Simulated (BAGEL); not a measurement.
# How long does B3LYP take for C3H4FS?

C3H4FS (SMILES C=C(F)C[S-]) has 9 atoms, and is taken here with a charge of −1 and with spin multiplicity 1. A run at the B3LYP/def2-SVP level (94 basis functions) finished in 11 s in BAGEL, on 1 thread of an Arm Neoverse V2. Every run below took under a minute.

Neighbour distances: C–S 1.83 Å, C–F 1.37 Å, C–C 1.33 to 1.48 Å, C–H 1.07 to 1.10 Å. Single points, computed with BAGEL 1.2.2. Settings: def2-SVP (94 functions); density fitting with qzvpp-jkfit. Hardware for each run: 1 thread of an Arm Neoverse V2.

| Method | Energy (hartree) | HOMO–LUMO gap (eV) | Wall time |
| --- | --- | --- | --- |
| HF | −612.56988 | 11.05 | 2.0 s |
| B3LYP | −614.46977 | 3.95 | 11 s |
| PBE0 | −614.07959 | 4.43 | 11 s |

No ratio to HF is drawn for B3LYP or PBE0, because of a very short run. The highest filled level lies above zero in at least one run, where the extra charge is then held only by the finite basis.

The B3LYP run was launched with `BAGEL_NUM_THREADS=1 BAGEL dft.json > dft.out`.

Each time is the wall time of a single run on a shared host, where other jobs can slow it. The results hold for the settings shown, and need not be converged.
